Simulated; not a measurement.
Timings for C2H7InO3: MP2 and CCSD(T)

C2H7InO3 has 13 atoms, and is taken here as neutral and with spin multiplicity 1. A run at the CCSD(T)/def2-SVP level (131 basis functions) needed 1.7 min, on 2 threads of an Intel Xeon at 2.5 GHz (Skylake/Cascade Lake).

Neighbour distances include: In–O 2.13 to 2.28 Å, C–O 1.33 to 1.56 Å, C–C 1.51 Å, In–H 1.71 to 1.72 Å. Single points, run with an electronic-structure code. Settings: core potential. Each run used 2 threads of an Intel Xeon at 2.5 GHz (Skylake/Cascade Lake).

Method   Basis                       Energy (hartree)  Correlation energy (hartree)  Wall time  Notes
MP2      def2-TZVPP (303 functions)  −495.11300        −1.35700                      42 s       9 frozen orbitals
CCSD(T)  def2-SVP (131 functions)    −494.39275        −1.00815                      1.7 min    9 frozen orbitals

No cost ratio is given, since the runs differ in settings.

The CCSD(T)/def2-SVP run was launched with:
    dft run input.yaml --threads 2 --pin off --max-ram 4350MiB --events-out events.jsonl --progress --plain --runs-dir runs

Times are wall-clock times, each measured once on a shared host, where other jobs can slow it. The program was a development build of December 2026, and later builds may differ in speed. Unless noted, its times include a search for a lower state from other starts. The results hold for the settings shown, and need not be converged.
